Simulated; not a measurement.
# How long does B2GP-PLYP take for C4H10GeO?

C4H10GeO has 16 atoms, and is taken here with a charge of −1 and with spin multiplicity 2. A run at the B2GP-PLYP/pcseg-2 level (333 basis functions) needed 3.3 min, on 4 threads of an Intel Xeon 6975P-C (Granite Rapids). Every run below took under five minutes.

Neighbour distances include: Ge–O 1.77 Å, C–O 1.43 Å, C–C 1.52 Å, Ge–H 1.62 Å. Single point with forces, run with an electronic-structure code. Settings: 6-31G (92 functions); unrestricted. B97 took 5.5 s on 4 threads of an Intel Xeon 6975P-C (Granite Rapids). Result: energy −2310.08241 hartree.

Another geometry was used too. Neighbour distances include: Ge–O 1.71 Å, C–O 1.42 Å, C–C 1.46 to 1.63 Å, Ge–H 1.68 Å. The geometry need not be a minimum. Single point with forces, computed with an electronic-structure code. Settings: pcseg-2 (333 functions); unrestricted. B2GP-PLYP (14 frozen orbitals) took 3.3 min on 4 threads of an Intel Xeon 6975P-C (Granite Rapids). Result: energy −2309.97675 hartree.

The B2GP-PLYP/pcseg-2 run was launched with `dft run in.yaml --threads 4 --pin off --events-out ev --progress --plain --max-ram 11315MiB`.

Each time is the wall time of a single run on a shared host, where other jobs can slow it. The program was a development build of December 2026, and later builds may differ in speed. Unless noted, its times include a search for a lower state from other starts. The results hold for the settings shown, and need not be converged.
